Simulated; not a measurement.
# How long does CCSD(T) take for InSi2H4Cl?

InSi2H4Cl (SMILES Cl[SiH2][SiH2][In]) has 8 atoms, and is taken here as neutral and with spin multiplicity 1. A run at the CCSD(T)/def2-SVP level (100 basis functions) finished in 3.9 s, on 2 threads of an Intel Xeon 6975P-C (Granite Rapids). Every run below took under ten seconds.

Neighbour distances: In–Si 2.88 Å, Si–Cl 2.17 Å, Si–Si 2.34 Å, Si–H 1.49 to 1.51 Å. Single points, run with an electronic-structure code. Settings: core potential. Each one ran with 2 threads of an Intel Xeon 6975P-C (Granite Rapids).

| Method | Basis | Energy (hartree) | Correlation energy (hartree) | HOMO–LUMO gap (eV) | Dipole (D) | Wall time | Notes |
| --- | --- | --- | --- | --- | --- | --- | --- |
| PBE0 | def2-TZVPD (224 functions) | −1231.41770 | – | 3.52 | 1.88 | 6.0 s | also forces |
| MP2 | def2-TZVPP (232 functions) | −1229.69964 | −0.70693 | – | – | 4.5 s | 19 frozen orbitals |
| CCSD(T) | def2-SVP (100 functions) | −1229.09855 | −0.47066 | – | – | 3.9 s | 19 frozen orbitals |

No ratio to PBE0/def2-TZVPD is drawn for MP2/def2-TZVPP or CCSD(T)/def2-SVP, since the runs differ in settings.

The CCSD(T)/def2-SVP run was launched with `dft run input.yaml --threads 2 --pin off --max-ram 4350MiB --events-out events.jsonl --progress --plain --runs-dir runs`.

Times are wall-clock times, each measured once on a shared host, where other jobs can slow it. The program was a development build of December 2026, and later builds may differ in speed. Unless noted, its times include a search for a lower state from other starts. The results hold for the settings shown, and need not be converged.
